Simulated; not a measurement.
# The cost of calculations on Hf16Si16HO64

The system is a supercell of composition Hf16Si16HO64 with a charge of −1 per cell. A run at the HSE06 level (97 atoms, 1×1×1 k mesh) needed 13 s, on one NVIDIA H100 GPU and 4 threads of an AMD EPYC 7R13 (Zen 3), building on an earlier run. Every run below took under a minute.

Cell: 97 atoms, edges of 11.159 Å, angles of 106.9°, 106.9° and 114.8°, 10.96 Å³ per atom. Single points with forces, run with an electronic-structure code. Settings: a 1×1×1 k mesh; no spin polarisation. Hardware for each run: one NVIDIA H100 GPU and 4 threads of an AMD EPYC 7R13 (Zen 3).
- PBE (plane waves to 420 eV with PAW (an earlier set); started from an earlier run): 2.1 s; gap 3.52 eV, largest force 0.025 eV/Å
- r²SCAN (plane waves to 500 eV with PAW (an earlier set)): 2.6 s; gap 3.96 eV, largest force 0.322 eV/Å
- HSE06 (plane waves to 420 eV with PAW (an earlier set); started from an earlier run; also populations and analysis of states): 13 s; gap 4.95 eV, largest force 0.431 eV/Å

No ratio to PBE is drawn for r²SCAN or HSE06, since the runs differ in settings. From PBE to HSE06 the gap goes from 3.52 to 4.95 eV.

Times are wall-clock times, each measured once on a shared host, where other jobs can slow it. Other jobs may have used the GPU too. The times of the program are those of a development build of December 2026. Gaps lie between the cell's highest filled and lowest empty level on the k mesh. The 1×1×1 mesh is coarse, and a denser one would cost more. The results hold for the settings shown, and need not be converged.
